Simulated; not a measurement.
# The cost of calculations on BSi2H3F

BSi2H3F (SMILES B[Si]=[SiH]F) has 7 atoms, and is taken here as neutral and with spin multiplicity 2. A run at the r²SCAN-D4/def2-SVP level (79 basis functions) needed 2.8 s, on 1 thread of an Intel Xeon 6975P-C (Granite Rapids). Every run below took under ten seconds.

Neighbour distances include: Si–Si 2.24 Å, Si–F 1.65 Å, B–Si 1.88 Å, Si–H 1.48 Å. Single points, computed with an electronic-structure code. Settings: unrestricted. Hardware for each run: 1 thread of an Intel Xeon 6975P-C (Granite Rapids).
- r²SCAN-D4 (def2-SVP, 79 functions; no search from other starts): 2.8 s; energy −705.00012 hartree
- HF (STO-3G, 31 functions): 0.48 s; energy −695.23148 hartree

No cost ratio is given, since the runs differ in settings. ⟨S²⟩ of the unrestricted determinant reaches 1.55, against 0.75 for a pure spin state.

The r²SCAN-D4/def2-SVP run was launched with `dft run input.yaml --threads 1 --pin off --max-ram 2610MiB --events-out events.jsonl --progress --plain --runs-dir runs`.

Times are wall-clock times, each measured once on a shared host, where other jobs can slow it. The program was a development build of December 2026, and later builds may differ in speed. Unless noted, its times include a search for a lower state from other starts. The results hold for the settings shown, and need not be converged.
